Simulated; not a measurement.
# How long does HSE06 take for Si12C12?

The system is a slab of composition Si12C12. A run at the HSE06 level (24 atoms, 5×4×1 k mesh) took 3.6 min, on 4 threads of an Intel Xeon Platinum 8375C (Ice Lake).

Cell: 24 atoms, edges of 3.083, 4.360 and 31.956 Å, angles of 90°. Single points, computed with an electronic-structure code. Settings: plane waves to 420 eV with PAW; no spin polarisation. Hardware for each run: 4 threads of an Intel Xeon Platinum 8375C (Ice Lake).

| Method | k mesh | Gap (eV) | Wall time | Notes |
| --- | --- | --- | --- | --- |
| LDA | 10×7×1 | 0.31 | 29 s |  |
| PBE | 10×7×1 | 0.36 | 28 s |  |
| HSE06 | 5×4×1 | 1.70 | 3.6 min | also fields on a grid |

No ratio to PBE is drawn for HSE06, since the runs differ in settings.

Another structure of this composition, at the start: 24 atoms, edges of 5.040, 5.324 and 21.685 Å, angles of 90°. Relaxation of the atoms, computed with an electronic-structure code. Settings: plane waves to 500 eV with PAW (an earlier set); a 4×4×1 k mesh; no spin polarisation. r²SCAN+rVV10 took 3.7 min on 4 threads of an AMD EPYC 7R43 (Zen 3). Result: gap 1.91 eV.

The HSE06 run was launched with `dft run input.yaml --threads 4 --pin off --max-ram 11776MiB --backend cpu --events-out ev --progress --plain --runs-dir out`.

Each time is the wall time of a single run on a host shared with other jobs, which makes it rough. The program was a development build of December 2026, and later builds may differ in speed. Gaps lie between the cell's highest filled and lowest empty level on the k mesh. The results hold for the settings shown, and need not be converged.
